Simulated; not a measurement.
# Si19H26O at 3 levels of theory: results, times and hardware

Si19H26O has 46 atoms, and is taken here with a charge of +1 and with spin multiplicity 2. A run at the PBE0-D4/def2-TZVP level (890 basis functions) finished in 27 s, on one NVIDIA H100 GPU and 2 threads of an AMD EPYC 7R13 (Zen 3).

Neighbour distances: Si–Si 2.35 to 2.38 Å, Si–O 1.57 Å, Si–H 1.51 Å. Single points, computed with an electronic-structure code. Settings: def2-TZVP (890 functions); unrestricted; no search from other starts; density fitting. Hardware for each run: one NVIDIA H100 GPU and 2 threads of an AMD EPYC 7R13 (Zen 3).

| Method | Energy (hartree) | Wall time | Notes |
| --- | --- | --- | --- |
| BLYP-D4 | −5591.38825 | 21 s | started from an earlier run |
| PBE-D4 | −5588.53485 | 23 s | started from an earlier run |
| PBE0-D4 | −5589.05313 | 27 s |  |

No ratio to PBE-D4 is drawn for PBE0-D4, since the runs differ in settings.

The PBE0-D4 run was launched with `dft run in.yaml --threads 2 --pin off --events-out ev --progress --plain --max-ram 22528MiB --backend cuda --devices 0, --max-vram 18GiB`.

Times are wall-clock times, each measured once on a shared host, where other jobs can slow it. Other jobs may have used the GPU too. The times of the program are those of a development build of December 2026. The results hold for the settings shown, and need not be converged.
